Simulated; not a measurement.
# AlB9 at 3 levels of theory: results, times and hardware

AlB9 has 10 atoms, and is taken here as neutral and with spin multiplicity 3, which need not be its ground state. A run at the PBE0-D4/def2-TZVP level (316 basis functions) needed 3.6 min, on 4 threads of an Arm Neoverse V2.

Neighbour distances: Al–B 2.43 Å, B–B 1.52 to 2.01 Å. Single points, run with an electronic-structure code. Settings: def2-TZVP (316 functions); unrestricted; no search from other starts. Each run used 4 threads of an Arm Neoverse V2.

| Method | Energy (hartree) | Wall time | Notes |
| --- | --- | --- | --- |
| PBE-D4 | −465.35511 | 24 s | started from an earlier run |
| r²SCAN-D4 | −465.64852 | 66 s | started from an earlier run |
| PBE0-D4 | −465.40087 | 3.6 min |  |

No ratio to PBE-D4 is drawn for r²SCAN-D4 or PBE0-D4, because of different settings or a start from an earlier run.

The PBE0-D4 run was launched with `dft run in.yaml --threads 4 --pin off --events-out ev --progress --plain --max-ram 4787MiB`.

Times are wall-clock times, each measured once on a host shared with other jobs, which makes it rough. The times of the program are those of a development build of December 2026. Results belong to these settings; their convergence is not shown here.
